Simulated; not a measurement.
# ZrTi3Si4: results and run times by method

The system is a crystal of composition ZrTi3Si4. A relaxation of cell and atoms at the r²SCAN level (16 atoms, 6×6×6 k mesh) took 5.1 min, on 2 threads of a virtual AMD Turin (Zen 5). Every run below took under ten minutes.

Starting cell: 16 atoms, space group Cmc2_1, edges of 6.262, 6.262 and 6.627 Å, angles of 90°, 90° and 108.1°, 15.44 Å³ per atom. Relaxation of cell and atoms, run with an electronic-structure code. Settings: plane waves to 500 eV with PAW; a 6×6×6 k mesh; no spin polarisation. r²SCAN took 5.1 min on 2 threads of a virtual AMD Turin (Zen 5). Result: relaxed volume 15.56 Å³/atom, no gap.

Starting cell: 16 atoms, space group Cmc2_1, edges of 6.283, 6.283 and 6.653 Å, angles of 90°, 90° and 108.1°, 15.60 Å³ per atom. Relaxation of cell and atoms, computed with an electronic-structure code. Further output: fields on a grid. Settings: plane waves to 420 eV with PAW; a 6×6×6 k mesh; no spin polarisation. PBE took 7.5 min on 2 threads of an AMD EPYC 7R43 (Zen 3). Result: relaxed volume 15.72 Å³/atom, no gap.

The r²SCAN run was launched with `dft run input.yaml --threads 2 --pin off --max-ram 5120MiB --backend cpu --events-out ev --progress --plain --runs-dir out`.

Each time is the wall time of a single run on a host shared with other jobs, which makes it rough. The program was a development build of December 2026, and later builds may differ in speed. Results belong to these settings; their convergence is not shown here.
